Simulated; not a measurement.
# C6H11NSi: results and run times by method

C6H11NSi has 19 atoms, and is taken here with a charge of +1 and with spin multiplicity 2. A run at the CCSD(T)/def2-TZVPP level (413 basis functions) finished in 2.7 min, on one NVIDIA H100 GPU and 4 threads of an AMD EPYC 7R13 (Zen 3).

Neighbour distances include: Si–N 1.72 Å, Si–C 1.86 to 1.87 Å, C–C 1.33 Å, N–H 1.01 Å. Single points, run with an electronic-structure code. Settings: unrestricted. Hardware for each run: one NVIDIA H100 GPU and 4 threads of an AMD EPYC 7R13 (Zen 3).

| Method | Basis | Energy (hartree) | Correlation energy (hartree) | Wall time | Notes |
| --- | --- | --- | --- | --- | --- |
| PBE-D4 | def2-TZVPP (413 functions) | −578.76053 | – | 15 s |  |
| r²SCAN-D4 | def2-TZVPP (413 functions) | −579.08358 | – | 19 s |  |
| B3LYP-D4 | def2-TZVPP (413 functions) | −579.33546 | – | 11 s |  |
| PBE0-D4 | def2-TZVPP (413 functions) | −578.80594 | – | 14 s |  |
| ωB97M-V | def2-TZVPP (413 functions) | −579.10540 | – | 23 s |  |
| B2PLYP | def2-TZVPP (413 functions) | −578.88134 | – | 21 s | 12 frozen orbitals |
| MP2 | def2-QZVPP (799 functions) | −578.14702 | −1.32171 | 38 s | 12 frozen orbitals |
| CCSD(T) | def2-TZVPP (413 functions) | −578.18508 | −1.38164 | 2.7 min | 12 frozen orbitals |

No ratio to PBE-D4/def2-TZVPP is drawn for the higher levels, because of different settings or searches for a lower state.

The CCSD(T)/def2-TZVPP run was launched with `dft run in.yaml --threads 4 --pin off --events-out ev --progress --plain --max-ram 66560MiB --backend cuda --devices 0, --max-vram 37GiB`.

Each time is the wall time of a single run on a shared host, where other jobs can slow it. Other jobs may have used the GPU too. The program was a development build of December 2026, and later builds may differ in speed. Unless noted, its times include a search for a lower state from other starts. The results hold for the settings shown, and need not be converged.
